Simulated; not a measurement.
# Sn2SiH2ClF at 3 levels of theory: results, times and hardware

Sn2SiH2ClF (SMILES F[SiH2][Sn]1<-[Cl][Sn]1) has 7 atoms, and is taken here as neutral and with spin multiplicity 3, which need not be its ground state. A run at the CCSD(T)/def2-SVP level (112 basis functions) needed 43 s, on 2 threads of an Intel Xeon 6975P-C (Granite Rapids). Every run below took under a minute.

Neighbour distances include: Sn–Sn 2.99 Å, Sn–Cl 2.62 to 2.65 Å, Sn–Si 2.66 Å, Si–F 1.64 Å. Single points, computed with an electronic-structure code. Settings: unrestricted; core potential. Each run used 2 threads of an Intel Xeon 6975P-C (Granite Rapids).

| Method | Basis | Energy (hartree) | Correlation energy (hartree) | Dipole (D) | Wall time | Notes |
| --- | --- | --- | --- | --- | --- | --- |
| PBE0 | def2-TZVPD (259 functions) | −1279.16193 | – | 2.56 | 26 s | also forces |
| MP2 | def2-TZVPP (243 functions) | −1277.07819 | −1.14797 | – | 16 s | 19 frozen orbitals |
| CCSD(T) | def2-SVP (112 functions) | −1276.16472 | −0.63920 | – | 43 s | 19 frozen orbitals |

No ratio to PBE0/def2-TZVPD is drawn for MP2/def2-TZVPP or CCSD(T)/def2-SVP, since the runs differ in settings.

The CCSD(T)/def2-SVP run was launched with `dft run input.yaml --threads 2 --pin off --max-ram 4350MiB --events-out events.jsonl --progress --plain --runs-dir runs`.

Times are wall-clock times, each measured once on a host shared with other jobs, which makes it rough. The program was a development build of December 2026, and later builds may differ in speed. Unless noted, its times include a search for a lower state from other starts. The results hold for the settings shown, and need not be converged.
